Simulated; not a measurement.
# The cost of calculations on MgAlH2

MgAlH2 has 4 atoms, and is taken here as neutral and with spin multiplicity 4, which need not be its ground state. A run at the CCSD(T)/def2-QZVPP level (193 basis functions) took 16 s, on 4 threads of an Arm Neoverse V2. Every run below took under a minute.

Neighbour distances: Mg–Al 2.69 Å, Al–H 1.59 to 1.68 Å, Mg–H 1.89 Å. Single points, run with an electronic-structure code.

| Method | Basis | Energy (hartree) | Correlation energy (hartree) | Dipole (D) | Wall time | Hardware | Notes |
| --- | --- | --- | --- | --- | --- | --- | --- |
| LDA | 6-31G (30 functions) | −441.51371 | – | – | 0.30 s | 1 thread, AMD EPYC 9R45 (Zen 5) | unrestricted |
| PBE | 6-31G (30 functions) | −443.27991 | – | – | 0.48 s | 1 thread, AMD EPYC 9R45 (Zen 5) | unrestricted |
| r²SCAN | 6-31G (30 functions) | −443.49572 | – | 2.23 | 1.1 s | 1 thread, AMD EPYC 9R45 (Zen 5) | unrestricted; also forces |
| HF | 6-31G (30 functions) | −442.55106 | – | – | 0.18 s | 1 thread, AMD EPYC 9R45 (Zen 5) | unrestricted |
| B3LYP | 6-31G (30 functions) | −443.58305 | – | – | 0.69 s | 1 thread, AMD EPYC 9R45 (Zen 5) | unrestricted |
| r²SCANh | 6-31G (30 functions) | −443.49122 | – | – | 1.2 s | 1 thread, AMD EPYC 9R45 (Zen 5) | unrestricted |
| ωB97M-V | 6-31G (30 functions) | −443.49144 | – | 2.53 | 3.7 s | 1 thread, AMD EPYC 9R45 (Zen 5) | unrestricted; also forces |
| B2PLYP | 6-31G (30 functions) | −443.28296 | – | – | 0.60 s | 1 thread, AMD EPYC 9R45 (Zen 5) | 10 frozen orbitals; unrestricted |
| MP2 | cc-pVDZ (46 functions) | −442.68954 | −0.08095 | – | 0.42 s | 1 thread, AMD EPYC 9R45 (Zen 5) | no frozen orbitals; unrestricted; no search from other starts; also forces |
| RPA@PBE | 6-31G (30 functions) | −442.65267 | −0.11728 | – | 0.69 s | 1 thread, AMD EPYC 9R45 (Zen 5) | 10 frozen orbitals; unrestricted |
| SC-NEVPT2(3,6) | 6-31G (30 functions) | −442.59263 | – | – | 0.30 s | 1 thread, AMD EPYC 9R45 (Zen 5) | frozen core; restricted open-shell |
| BCCD | 6-31G (30 functions) | −442.60785 | −0.05679 | – | 0.45 s | 1 thread, AMD EPYC 9R45 (Zen 5) | 10 frozen orbitals; unrestricted |
| CCSD(T) | 6-31G (30 functions) | −442.60920 | −0.05813 | – | 0.63 s | 1 thread, AMD EPYC 9R45 (Zen 5) | 10 frozen orbitals; unrestricted; also forces |
| CCSD(T) | def2-TZVPP (102 functions) | −442.72861 | −0.11257 | – | 12 s | 1 × NVIDIA H100 + 2 threads, AMD EPYC 7R13 (Zen 3) | 10 frozen orbitals; unrestricted |
| CCSD(T) | def2-QZVPP (193 functions) | −442.75002 | −0.11796 | – | 16 s | 4 threads, Arm Neoverse V2 | 10 frozen orbitals; unrestricted |
| CCSDT | 6-31G (30 functions) | −442.61276 | −0.06250 | – | 2.4 s | 1 thread, AMD EPYC 9R45 (Zen 5) | 6 frozen orbitals; restricted open-shell |
| CCSDT(Q) | 6-31G (30 functions) | −442.60988 | −0.05882 | – | 1.6 s | 1 thread, AMD EPYC 9R45 (Zen 5) | 10 frozen orbitals; unrestricted |
| CCSDTQ | 6-31G (30 functions) | −442.60989 | −0.05882 | – | 12 s | 1 thread, AMD EPYC 9R45 (Zen 5) | 10 frozen orbitals; unrestricted |
| full CI | 6-31G (30 functions) | −442.60986 | – | – | 9.0 s | 1 thread, AMD EPYC 9R45 (Zen 5) | 10 frozen orbitals; restricted open-shell |

No ratio to PBE/6-31G is drawn for the higher levels, because of different hardware or settings or searches for a lower state. CCSDTQ/6-31G lies 0.69 millihartree below CCSD(T)/6-31G.

The CCSD(T)/def2-QZVPP run was launched with `dft run in.yaml --threads 4 --pin off --events-out ev --progress --plain --max-ram 9574MiB`.

Each time is the wall time of a single run on a host shared with other jobs, which makes it rough. Other jobs may have used the GPU too. The times of the program are those of a development build of December 2026. Unless noted, its times include a search for a lower state from other starts. The results hold for the settings shown, and need not be converged.
